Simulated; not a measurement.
# Mg9Te9 at 2 levels of theory: results, times and hardware

The system is a slab of composition Mg9Te9. A run at the HSE06 level (18 atoms, 4×4×1 k mesh) took 7.1 min, on 4 threads of an AMD EPYC 9R45 (Zen 5).

Cell: 18 atoms, edges of 4.603, 6.510 and 32.412 Å, angles of 90°. Single points with fields on a grid, run with an electronic-structure code. Settings: plane waves to 420 eV with PAW (an earlier set); no spin polarisation. Hardware for each run: 4 threads of an AMD EPYC 9R45 (Zen 5).
- PBE (10×6×1 mesh; also forces): 43 s; gap 2.42 eV, largest force 0.009 eV/Å
- HSE06 (4×4×1 mesh): 7.1 min; gap 3.24 eV

No ratio is drawn from the two times, since the runs differ in settings.

The HSE06 run was launched with `dft run input.yaml --threads 4 --pin off --max-ram 12288MiB --backend cpu --events-out ev --progress --plain --runs-dir out`.

Times are wall-clock times, each measured once on a shared host, where other jobs can slow it. The times of the program are those of a development build of December 2026. Gaps lie between the cell's highest filled and lowest empty level on the k mesh. Results belong to these settings; their convergence is not shown here.
